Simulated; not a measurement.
# CH3Cl3NNb at 3 levels of theory: results, times and hardware

CH3Cl3NNb has 9 atoms, and is taken here as neutral and with spin multiplicity 1. A run at the CCSD(T)/def2-SVP level (128 basis functions) finished in 16 s, on 2 threads of an AMD EPYC 9R45 (Zen 5).

Neighbour distances: Nb–Cl 2.33 to 2.57 Å, Nb–N 1.65 Å, C–Cl 1.82 Å, C–H 1.09 to 1.10 Å. Single points, computed with an electronic-structure code. Settings: core potential. Hardware for each run: 2 threads of an AMD EPYC 9R45 (Zen 5).

| Method | Basis | Energy (hartree) | Correlation energy (hartree) | Wall time | Notes |
| --- | --- | --- | --- | --- | --- |
| MP2 | def2-TZVPP (286 functions) | −1530.58140 | −1.45023 | 7.2 s | 17 frozen orbitals |
| CCSD(T) | def2-SVP (128 functions) | −1529.64579 | −1.11823 | 16 s | 17 frozen orbitals |

No ratio is drawn from the two times, since the runs differ in settings.

Another geometry was used too. Neighbour distances: Nb–Cl 2.24 to 2.45 Å, Nb–N 1.76 Å, C–Cl 1.77 Å, C–H 1.09 Å. Single point, computed with an electronic-structure code. Settings: def2-SVP (128 functions); no search from other starts; core potential. r²SCAN-D4 took 1.6 s on 2 threads of an AMD EPYC 9R45 (Zen 5). Result: energy −1531.75293 hartree, HOMO–LUMO gap 3.18 eV.

The CCSD(T)/def2-SVP run was launched with `dft run input.yaml --threads 2 --pin off --max-ram 6090MiB --events-out events.jsonl --progress --plain --runs-dir runs`.

Each time is the wall time of a single run on a shared host, where other jobs can slow it. The times of the program are those of a development build of December 2026. Unless noted, its times include a search for a lower state from other starts. The results hold for the settings shown, and need not be converged.
